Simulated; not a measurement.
# C3HGe at 2 levels of theory: results, times and hardware

C3HGe (SMILES [Ge]=[C]1[C-]=C1) has 5 atoms, and is taken here with a charge of −1 and with spin multiplicity 1. A run at the r²SCAN-D4/def2-SVPD level (106 basis functions) needed 1.6 s, on 2 threads of an Arm Neoverse V1. Every run below took under ten seconds.

Neighbour distances: Ge–C 1.76 Å, C–C 1.33 to 1.60 Å, C–H 1.09 Å. Single points, run with an electronic-structure code. Each one ran with 2 threads of an Arm Neoverse V1.

| Method | Basis | Energy (hartree) | Wall time | Notes |
| --- | --- | --- | --- | --- |
| r²SCAN-D4 | def2-SVPD (106 functions) | −2191.36104 | 1.6 s | no search from other starts |
| HF | STO-3G (34 functions) | −2164.16615 | 0.16 s |  |

No ratio is drawn from the two times, since the runs differ in settings.

The r²SCAN-D4/def2-SVPD run was launched with `dft run input.yaml --threads 2 --pin off --max-ram 4350MiB --events-out events.jsonl --progress --plain --runs-dir runs`.

Times are wall-clock times, each measured once on a host shared with other jobs, which makes it rough. The program was a development build of December 2026, and later builds may differ in speed. Unless noted, its times include a search for a lower state from other starts. The results hold for the settings shown, and need not be converged.
